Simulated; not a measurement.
# How long does r²SCAN take for C4H7BO?

C4H7BO (SMILES BOCC=C=C) has 13 atoms, and is taken here as neutral and with spin multiplicity 1. A run at the r²SCAN-D4/def2-SVP level (119 basis functions) took 2.9 s, on 2 threads of an Intel Xeon at 2.7 GHz. Every run below took under ten seconds.

Neighbour distances include: C–O 1.41 Å, B–O 1.32 Å, C–C 1.29 to 1.51 Å, C–H 1.08 to 1.10 Å. Single points, computed with an electronic-structure code. Each run used 2 threads of an Intel Xeon at 2.7 GHz.
- r²SCAN-D4 (def2-SVP, 119 functions; no search from other starts): 2.9 s; energy −256.31623 hartree
- HF (STO-3G, 37 functions): 0.45 s; energy −251.84743 hartree

No ratio is drawn from the two times, since the runs differ in settings.

The r²SCAN-D4/def2-SVP run was launched with `dft run input.yaml --threads 2 --pin off --max-ram 4350MiB --events-out events.jsonl --progress --plain --runs-dir runs`.

Each time is the wall time of a single run on a host shared with other jobs, which makes it rough. The program was a development build of December 2026, and later builds may differ in speed. Unless noted, its times include a search for a lower state from other starts. Results belong to these settings; their convergence is not shown here.
